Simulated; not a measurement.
# Timings for WRu14: LDA, r²SCAN and more

The system is a supercell of composition WRu14. A run at the r²SCAN level (15 atoms, 4×4×2 k mesh) needed 9.4 s, on 8 threads of an Intel Xeon 6975P-C (Granite Rapids).

Cell: 15 atoms, edges of 5.445, 5.445 and 8.574 Å, angles of 90°, 90° and 120°, 14.68 Å³ per atom. Single points with forces, run with an electronic-structure code. Settings: a 4×4×2 k mesh; no spin polarisation. Hardware for each run: 8 threads of an Intel Xeon 6975P-C (Granite Rapids).

| Method | Basis | Gap (eV) | Largest force (eV/Å) | Wall time |
| --- | --- | --- | --- | --- |
| LDA | PAW (an earlier set), 420 eV | none | 0.157 | 4.2 s |
| PBEsol | PAW (an earlier set), 420 eV | none | 0.110 | 4.7 s |
| r²SCAN | PAW (an earlier set), 500 eV | none | 0.061 | 9.4 s |

No ratio to LDA is drawn for r²SCAN, since the runs differ in settings.

The r²SCAN run was launched with `dft run input.yaml --threads 8 --pin off --max-ram 18841MiB --backend cpu --events-out ev --progress --plain --runs-dir out`.

Each time is the wall time of a single run on a host shared with other jobs, which makes it rough. The program was a development build of December 2026, and later builds may differ in speed. Results belong to these settings; their convergence is not shown here.
